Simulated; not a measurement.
# Timings for C4H5ClF2O: r²SCAN, CCSD(T) and more

C4H5ClF2O (SMILES FC1CC(F)(Cl)CO1) has 13 atoms, and is taken here as neutral and with spin multiplicity 1. A run at the CCSD(T)/def2-SVP level (141 basis functions) needed 33 s, on 4 threads of an Arm Neoverse V2. Every run below took under a minute.

Neighbour distances include: C–Cl 1.81 Å, C–F 1.36 to 1.38 Å, C–O 1.39 to 1.41 Å, C–C 1.53 to 1.54 Å. Single points, computed with an electronic-structure code. Each run used 4 threads of an Arm Neoverse V2.

| Method | Basis | Energy (hartree) | Correlation energy (hartree) | Wall time | Notes |
| --- | --- | --- | --- | --- | --- |
| MP2 | def2-TZVPP (329 functions) | −889.37710 | −1.57447 | 8.1 s | 12 frozen orbitals |
| CCSD(T) | def2-SVP (141 functions) | −888.43732 | −1.30813 | 33 s | 12 frozen orbitals |

No ratio is drawn from the two times, since the runs differ in settings.

Another geometry was used too. Neighbour distances include: C–Cl 1.79 Å, C–F 1.36 to 1.38 Å, C–O 1.37 to 1.41 Å, C–C 1.53 to 1.54 Å. Single point, run with an electronic-structure code. Settings: def2-SVP (141 functions); no search from other starts. r²SCAN-D4 took 1.9 s on 4 threads of an Arm Neoverse V2. Result: energy −889.82663 hartree.

The CCSD(T)/def2-SVP run was launched with `dft run input.yaml --threads 4 --pin off --max-ram 7830MiB --events-out events.jsonl --progress --plain --runs-dir runs`.

Times are wall-clock times, each measured once on a shared host, where other jobs can slow it. The program was a development build of December 2026, and later builds may differ in speed. Unless noted, its times include a search for a lower state from other starts. The results hold for the settings shown, and need not be converged.
